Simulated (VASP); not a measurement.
# RbHg7F16 at 2 levels of theory: results, times and hardware

The system is a supercell of composition RbHg7F16 with a charge of −1 per cell. A run at the r²SCAN level (24 atoms, 3×3×3 k mesh) took 16 min in VASP, with 1 MPI rank on an AMD EPYC (Zen 5).

Cell: 24 atoms, edges of 7.835 Å, angles of 60°, 14.17 Å³ per atom. Single points with forces and stress, run with VASP 6.6.1. Settings: a 3×3×3 k mesh; no spin polarisation.

| Method | Basis | Largest force (eV/Å) | Wall time | Hardware | Notes |
| --- | --- | --- | --- | --- | --- |
| PBE | PAW (F, Hg, Rb_sv), 520 eV | 0.045 | 4.2 min | 1 MPI rank, Intel Xeon 6975P-C (Granite Rapids) |  |
| r²SCAN | PAW (F, Hg, Rb_sv), 580 eV | 0.079 | 16 min | 1 MPI rank, AMD EPYC (Zen 5) | also field gradients |

No ratio is drawn from the two times, since the runs differ in hardware and settings. The time of r²SCAN includes a first step with PBE, which took 4.0 min.

Each step of the r²SCAN run was launched with `mpirun -np 1 vasp_std > vasp.out`.

Times are wall-clock times, each measured once on a host shared with other jobs, which makes it rough. The results hold for the settings shown, and need not be converged.
